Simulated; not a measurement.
# What HF and r²SCAN cost for Si2NH3

Si2NH3 (SMILES [N-]=[Si][SiH3]) has 6 atoms, and is taken here with a charge of −1 and with spin multiplicity 2. A run at the r²SCAN-D4/def2-SVPD level (92 basis functions) took 3.6 s, on 2 threads of an Arm Neoverse V2. Every run below took under ten seconds.

Neighbour distances: Si–Si 2.25 Å, Si–N 1.58 Å, Si–H 1.53 to 1.56 Å. Single points, computed with an electronic-structure code. Settings: unrestricted. Each run used 2 threads of an Arm Neoverse V2.

| Method | Basis | Energy (hartree) | Wall time | Notes |
| --- | --- | --- | --- | --- |
| r²SCAN-D4 | def2-SVPD (92 functions) | −635.16112 | 3.6 s | no search from other starts |
| HF | STO-3G (26 functions) | −626.36779 | 0.34 s |  |

No cost ratio is given, since the runs differ in settings. The highest filled level lies above zero in at least one run, where the extra charge is then held only by the finite basis. ⟨S²⟩ of the unrestricted determinant reaches 1.47, against 0.75 for a pure spin state.

The r²SCAN-D4/def2-SVPD run was launched with `dft run input.yaml --threads 2 --pin off --max-ram 4350MiB --events-out events.jsonl --progress --plain --runs-dir runs`.

Each time is the wall time of a single run on a host shared with other jobs, which makes it rough. The program was a development build of December 2026, and later builds may differ in speed. Unless noted, its times include a search for a lower state from other starts. The results hold for the settings shown, and need not be converged.
